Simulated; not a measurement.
# Timings for GaGePH6: r²SCAN, CCSD(T) and more

GaGePH6 (SMILES [PH2][GeH2][GaH2]) has 9 atoms, and is taken here as neutral and with spin multiplicity 1. A run at the CCSD(T)/def2-SVP level (112 basis functions) finished in 13 s, on 2 threads of an Arm Neoverse V2. Every run below took under a minute.

Neighbour distances include: Ga–Ge 2.47 Å, Ge–P 2.40 Å, Ge–H 1.56 Å, Ga–H 1.59 Å. Single points, computed with an electronic-structure code. Each run used 2 threads of an Arm Neoverse V2.
- MP2 (def2-TZVPP, 222 functions; 23 frozen orbitals): 6.9 s; energy −4343.49995 hartree, correlation energy −0.65120 hartree
- CCSD(T) (def2-SVP, 112 functions; 23 frozen orbitals): 13 s; energy −4342.83955 hartree, correlation energy −0.62362 hartree

No ratio is drawn from the two times, since the runs differ in settings.

Another geometry was used too. Neighbour distances include: Ga–Ge 2.45 Å, Ge–P 2.33 Å, Ge–H 1.53 to 1.54 Å, Ga–H 1.60 Å. Single point, run with an electronic-structure code. Settings: def2-SVP (112 functions); no search from other starts. r²SCAN-D4 took 2.6 s on 2 threads of an Arm Neoverse V2. Result: energy −4346.14334 hartree, HOMO–LUMO gap 3.83 eV.

The CCSD(T)/def2-SVP run was launched with `dft run input.yaml --threads 2 --pin off --max-ram 4350MiB --events-out events.jsonl --progress --plain --runs-dir runs`.

Times are wall-clock times, each measured once on a host shared with other jobs, which makes it rough. The times of the program are those of a development build of December 2026. Unless noted, its times include a search for a lower state from other starts. Results belong to these settings; their convergence is not shown here.
